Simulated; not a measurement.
# The cost of calculations on C2H7GeN

C2H7GeN (SMILES C=C[NH][GeH3]) has 11 atoms, and is taken here as neutral and with spin multiplicity 1. A run at the CCSD(T)/def2-TZVPP level (239 basis functions) needed 2.4 min, on 4 threads of an Arm Neoverse V1. Every run below took under five minutes.

Neighbour distances include: Ge–N 1.84 Å, C–N 1.38 Å, C–C 1.33 Å, Ge–H 1.53 to 1.54 Å. Single points, computed with an electronic-structure code. Each one ran with 4 threads of an Arm Neoverse V1.

| Method | Basis | Energy (hartree) | Correlation energy (hartree) | HOMO–LUMO gap (eV) | Dipole (D) | Wall time | Notes |
| --- | --- | --- | --- | --- | --- | --- | --- |
| BLYP-D4 | def2-TZVPP (239 functions) | −2212.21504 | – | 4.31 | – | 1.8 s |  |
| revPBE-D4 | def2-TZVPP (239 functions) | −2212.02786 | – | 4.42 | – | 1.8 s |  |
| B97M-V | def2-TZVPP (239 functions) | −2211.81389 | – | 4.79 | – | 8.0 s |  |
| r²SCAN-D4 | def2-TZVPP (239 functions) | −2212.11729 | – | 4.92 | 1.36 | 4.3 s | also forces |
| HSE06-D4 | def2-TZVPP (239 functions) | −2211.77761 | – | 5.55 | – | 2.9 s |  |
| LC-ωPBE | def2-TZVPP (239 functions) | −2211.84727 | – | 11.13 | – | 2.3 s |  |
| PBE0-D4 | def2-TZVPP (239 functions) | −2211.78552 | – | 6.33 | – | 2.6 s |  |
| PBE-QIDH | def2-TZVPP (239 functions) | −2211.43264 | – | – | – | 4.9 s | 12 frozen orbitals |
| MP2 | def2-QZVPP (470 functions) | −2210.80697 | −1.10015 | – | – | 22 s | 12 frozen orbitals |
| RPA@PBE | def2-TZVPP (239 functions) | −2210.90852 | −1.31114 | – | – | 4.5 s | 12 frozen orbitals |
| CCSD(T) | def2-TZVPP (239 functions) | −2210.52656 | −0.86852 | – | – | 2.4 min | 12 frozen orbitals |

With matching settings and hardware, PBE-QIDH/def2-TZVPP took about 2.7 times as long as BLYP-D4/def2-TZVPP, RPA@PBE/def2-TZVPP about 2.5 times and CCSD(T)/def2-TZVPP about 79 times. No ratio to BLYP-D4/def2-TZVPP is drawn for r²SCAN-D4/def2-TZVPP or MP2/def2-QZVPP, since the runs differ in settings.

The CCSD(T)/def2-TZVPP run was launched with `dft run in.yaml --threads 4 --pin off --events-out ev --progress --plain --max-ram 10444MiB`.

Each time is the wall time of a single run on a host shared with other jobs, which makes it rough. The program was a development build of December 2026, and later builds may differ in speed. Unless noted, its times include a search for a lower state from other starts. Results belong to these settings; their convergence is not shown here.
